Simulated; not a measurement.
# The cost of calculations on Ti2H4O6

Ti2H4O6 has 12 atoms, and is taken here as neutral and with spin multiplicity 1. A run at the CCSD(T)/def2-SVP level (166 basis functions) finished in 2.2 min, on 4 threads of an Arm Neoverse V2, building on an earlier run. Every run below took under five minutes.

Neighbour distances include: Ti–Ti 2.89 Å, Ti–O 1.69 to 2.11 Å, O–O 1.45 to 1.46 Å, Ti–H 1.71 Å. Single points, run with an electronic-structure code. Settings: no search from other starts; started from an earlier run. Each run used 4 threads of an Arm Neoverse V2.

| Method | Basis | Energy (hartree) | Correlation energy (hartree) | HOMO–LUMO gap (eV) | Dipole (D) | Wall time | Notes |
| --- | --- | --- | --- | --- | --- | --- | --- |
| PBE-D4 | def2-TZVP (300 functions) | −2152.10690 | – | 2.08 | 3.16 | 6.0 s | also forces |
| revPBE-D4 | def2-TZVP (300 functions) | −2152.68075 | – | 2.10 | – | 4.8 s |  |
| r²SCAN-D4 | def2-TZVP (300 functions) | −2152.71514 | – | 2.43 | – | 9.0 s |  |
| PBE0-D4 | def2-TZVP (300 functions) | −2152.06812 | – | 4.56 | – | 9.0 s |  |
| r²SCAN0-D4 | def2-TZVP (300 functions) | −2152.53148 | – | 4.83 | – | 13 s |  |
| CCSD(T) | def2-SVP (166 functions) | −2149.56054 | −1.87932 | – | – | 2.2 min | 16 frozen orbitals |

No ratio to PBE-D4/def2-TZVP is drawn for the higher levels, since the runs differ in settings.

The CCSD(T)/def2-SVP run was launched with `dft run in.yaml --threads 4 --pin off --events-out ev --progress --plain --max-ram 4787MiB`.

Times are wall-clock times, each measured once on a shared host, where other jobs can slow it. The times of the program are those of a development build of December 2026. The results hold for the settings shown, and need not be converged.
